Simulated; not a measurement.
Si4H4O: results and run times by method

Si4H4O (SMILES [SiH3][Si]1=[Si]=[SiH]O1) has 9 atoms, and is taken here as neutral and with spin multiplicity 1. A run at the r²SCAN-D4/def2-SVP level (106 basis functions) took 1.2 s, on 2 threads of an Intel Xeon 6975P-C (Granite Rapids).

Neighbour distances: Si–Si 2.26 to 2.33 Å, Si–O 1.63 to 1.75 Å, Si–H 1.48 Å. Single points, computed with an electronic-structure code. Hardware for each run: 2 threads of an Intel Xeon 6975P-C (Granite Rapids).

Method     Basis                     Energy (hartree)  HOMO–LUMO gap (eV)  Wall time  Notes
r²SCAN-D4  def2-SVP (106 functions)  −1234.95082       0.78                1.2 s      no search from other starts
HF         STO-3G (45 functions)     −1218.40373       –                   0.26 s

No cost ratio is given, since the runs differ in settings.

The r²SCAN-D4/def2-SVP run was launched with:
    dft run input.yaml --threads 2 --pin off --max-ram 4350MiB --events-out events.jsonl --progress --plain --runs-dir runs

Times are wall-clock times, each measured once on a shared host, where other jobs can slow it. The program was a development build of December 2026, and later builds may differ in speed. Unless noted, its times include a search for a lower state from other starts. Results belong to these settings; their convergence is not shown here.
